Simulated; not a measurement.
# Mg3Ag at 2 levels of theory: results, times and hardware

The system is a crystal of composition Mg3Ag. A relaxation of cell and atoms at the r²SCAN level (8 atoms, 6×6×8 k mesh) finished in 1.7 min, on 1 thread of an Arm Neoverse V2. Every run below took under five minutes.

Starting cell: 8 atoms, space group P6_3/mmc, edges of 6.112, 6.112 and 4.883 Å, angles of 90°, 90° and 120°, 19.74 Å³ per atom. Relaxations of cell and atoms, computed with an electronic-structure code. Settings: no spin polarisation.
- PBE-D3(BJ) (plane waves to 420 eV with PAW; 9×9×8 mesh): 1.8 min on 1 thread of an Arm Neoverse V1; relaxed volume 19.07 Å³/atom, no gap
- r²SCAN (plane waves to 500 eV with PAW; 6×6×8 mesh): 1.7 min on 1 thread of an Arm Neoverse V2; relaxed volume 19.78 Å³/atom, no gap

No cost ratio is given, since the runs differ in hardware and settings.

The r²SCAN run was launched with `dft run input.yaml --threads 1 --pin off --max-ram 3072MiB --backend cpu --events-out ev --progress --plain --runs-dir out`.

Each time is the wall time of a single run on a host shared with other jobs, which makes it rough. The times of the program are those of a development build of December 2026. Results belong to these settings; their convergence is not shown here.
